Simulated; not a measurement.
# How long does r²SCAN take for BNSeF?

BNSeF (SMILES F[Se+]1B=N1) has 4 atoms, and is taken here with a charge of +1 and with spin multiplicity 1. A run at the r²SCAN-D4/def2-SVP level (74 basis functions) finished in 2.1 s, on 1 thread of an Arm Neoverse V1. Every run below took under ten seconds.

Neighbour distances: Se–F 1.74 Å, N–Se 2.16 Å, B–Se 1.86 Å, B–N 1.27 Å. Single points, computed with an electronic-structure code. Hardware for each run: 1 thread of an Arm Neoverse V1.

| Method | Basis | Energy (hartree) | Wall time | Notes |
| --- | --- | --- | --- | --- |
| r²SCAN-D4 | def2-SVP (74 functions) | −2579.99031 | 2.1 s | no search from other starts |
| HF | STO-3G (33 functions) | −2549.26005 | 0.24 s |  |

No cost ratio is given, since the runs differ in settings.

The r²SCAN-D4/def2-SVP run was launched with `dft run input.yaml --threads 1 --pin off --max-ram 2610MiB --events-out events.jsonl --progress --plain --runs-dir runs`.

Times are wall-clock times, each measured once on a shared host, where other jobs can slow it. The times of the program are those of a development build of December 2026. Unless noted, its times include a search for a lower state from other starts. The results hold for the settings shown, and need not be converged.
